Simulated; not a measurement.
# The cost of calculations on LaAg

The system is a crystal of composition LaAg. A relaxation of cell and atoms at the r²SCAN level (2 atoms, 8×8×8 k mesh) took 12 s, on 2 threads of an Intel Xeon Platinum 8375C (Ice Lake).

Starting cell: 2 atoms, space group Pm-3m, edges of 3.760 Å, angles of 90°, 26.58 Å³ per atom. Relaxations of cell and atoms, run with an electronic-structure code. Settings: no spin polarisation.

| Method | Basis | k mesh | Relaxed volume (Å³/atom) | Gap (eV) | Wall time | Hardware | Notes |
| --- | --- | --- | --- | --- | --- | --- | --- |
| PBEsol | PAW, 420 eV | 7×7×7 | 26.40 | none | 2.8 s | 2 threads, Arm Neoverse V2 |  |
| RPBE | PAW, 420 eV | 7×7×7 | 29.27 | none | 3.7 s | 2 threads, Arm Neoverse V2 |  |
| r²SCAN | PAW (an earlier set), 500 eV | 8×8×8 | 27.72 | none | 12 s | 2 threads, Intel Xeon Platinum 8375C (Ice Lake) |  |
| r²SCAN | PAW, 500 eV | 11×11×11 | 27.78 | none | 80 s | 1 thread, Arm Neoverse N1 | also fields on a grid |

No ratio to PBEsol is drawn for r²SCAN (8×8×8 mesh) or r²SCAN (11×11×11 mesh), since the runs differ in hardware and settings.

The r²SCAN (8×8×8 mesh) run was launched with `dft run input.yaml --threads 2 --pin off --max-ram 5632MiB --backend cpu --events-out ev --progress --plain --runs-dir out`.

Each time is the wall time of a single run on a shared host, where other jobs can slow it. The times of the program are those of a development build of December 2026. Results belong to these settings; their convergence is not shown here.
